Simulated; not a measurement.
# What HF and r²SCAN cost for CH3AlMgO

CH3AlMgO has 7 atoms, and is taken here as neutral and with spin multiplicity 1. A run at the r²SCAN-D4/def2-SVP level (79 basis functions) took 2.8 s, on 1 thread of an Arm Neoverse V1. Every run below took under ten seconds.

Neighbour distances include: Mg–Al 2.69 Å, Al–O 1.69 Å, Mg–C 2.15 Å, C–O 1.37 Å. No bond of normal length joins CHAlMgO, H and H, which come within 0.85 Å. Single points, computed with an electronic-structure code. Each run used 1 thread of an Arm Neoverse V1.

| Method | Basis | Energy (hartree) | Wall time | Notes |
| --- | --- | --- | --- | --- |
| r²SCAN-D4 | def2-SVP (79 functions) | −557.14870 | 2.8 s | no search from other starts |
| HF | STO-3G (31 functions) | −548.87308 | 0.22 s |  |

No cost ratio is given, since the runs differ in settings.

The r²SCAN-D4/def2-SVP run was launched with `dft run input.yaml --threads 1 --pin off --max-ram 2610MiB --events-out events.jsonl --progress --plain --runs-dir runs`.

Each time is the wall time of a single run on a host shared with other jobs, which makes it rough. The times of the program are those of a development build of December 2026. Unless noted, its times include a search for a lower state from other starts. The results hold for the settings shown, and need not be converged.
